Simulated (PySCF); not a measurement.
# How long does mPW1PW91 take for C3HBrClNS?

C3HBrClNS (SMILES Clc1csnc1Br) has 8 atoms, and is taken here as neutral and with spin multiplicity 1. An NMR calculation at the mPW1PW91/pcSseg-1 level (162 basis functions) took 18 s in PySCF, on 1 thread of an Intel Xeon Platinum 8488C (Sapphire Rapids).

Neighbour distances include: C–Br 1.87 Å, C–Cl 1.71 Å, N–S 1.63 Å, C–S 1.71 Å. NMR calculations, computed with PySCF 2.14.0 (with in-house routines). Settings: density fitting. Each one ran with 1 thread of an Intel Xeon Platinum 8488C (Sapphire Rapids).

| Method | Basis | Mean C shielding (ppm) | Mean H shielding (ppm) | HOMO–LUMO gap (eV) | Wall time | Notes |
| --- | --- | --- | --- | --- | --- | --- |
| B97-D | 6-31G* (126 functions) | 59.3 | 24.97 | 4.20 | 21 s |  |
| mPW1PW91 | pcSseg-1 (162 functions) | 35.0 | 23.23 | 6.04 | 18 s | continuum solvent, cyclohexane |

No cost ratio is given, since the runs differ in settings.

Times are wall-clock times, each measured once on a shared host, where other jobs can slow it. The results hold for the settings shown, and need not be converged.
